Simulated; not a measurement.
Timings for Sb2: PBE, CCSD(T) and more

Sb2 has 2 atoms, and is taken here with a charge of +1 and with spin multiplicity 2. A run at the CCSD(T)/def2-QZVPP level (164 basis functions) took 26 s, on one NVIDIA H100 GPU and 2 threads of an AMD EPYC 7R13 (Zen 3).

Neighbour distances: Sb–Sb 2.46 Å. Single points, run with an electronic-structure code. Settings: unrestricted; core potential.

Method     Basis                       Energy (hartree)  Correlation energy (hartree)  Wall time  Hardware                                            Notes
PBE-D4     def2-TZVPP (100 functions)  −480.21930        –                             4.8 s      2 threads, AMD EPYC 7R13 (Zen 3)
r²SCAN-D4  def2-TZVPP (100 functions)  −480.40436        –                             15 s       2 threads, AMD EPYC 7R13 (Zen 3)
B3LYP-D4   def2-TZVPP (100 functions)  −480.38579        –                             6.5 s      2 threads, AMD EPYC 7R13 (Zen 3)
PBE0-D4    def2-TZVPP (100 functions)  −480.23259        –                             4.5 s      2 threads, AMD EPYC 7R13 (Zen 3)
ωB97M-V    def2-TZVPP (100 functions)  −480.13980        –                             30 s       2 threads, AMD EPYC 7R13 (Zen 3)
B2PLYP     def2-TZVPP (100 functions)  −479.80744        –                             29 s       2 threads, AMD EPYC 7R13 (Zen 3)                    8 frozen orbitals
CCSD(T)    def2-TZVPP (100 functions)  −478.89822        −0.62423                      15 s       1 × NVIDIA H100 + 2 threads, AMD EPYC 7R13 (Zen 3)  8 frozen orbitals
CCSD(T)    def2-QZVPP (164 functions)  −479.32186        −1.04491                      26 s       1 × NVIDIA H100 + 2 threads, AMD EPYC 7R13 (Zen 3)  8 frozen orbitals

No ratio to PBE-D4/def2-TZVPP is drawn for the higher levels, because of different hardware or settings or searches for a lower state. ⟨S²⟩ of the unrestricted determinant reaches 1.30, against 0.75 for a pure spin state. The T1 diagnostic reaches 0.049, so coupled cluster is less dependable here than usual.

The CCSD(T)/def2-QZVPP run was launched with:
    dft run in.yaml --threads 2 --pin off --events-out ev --progress --plain --max-ram 32768MiB --backend cuda --devices 0, --max-vram 18GiB

Times are wall-clock times, each measured once on a host shared with other jobs, which makes it rough. Other jobs may have used the GPU too. The times of the program are those of a development build of December 2026. Unless noted, its times include a search for a lower state from other starts. Results belong to these settings; their convergence is not shown here.
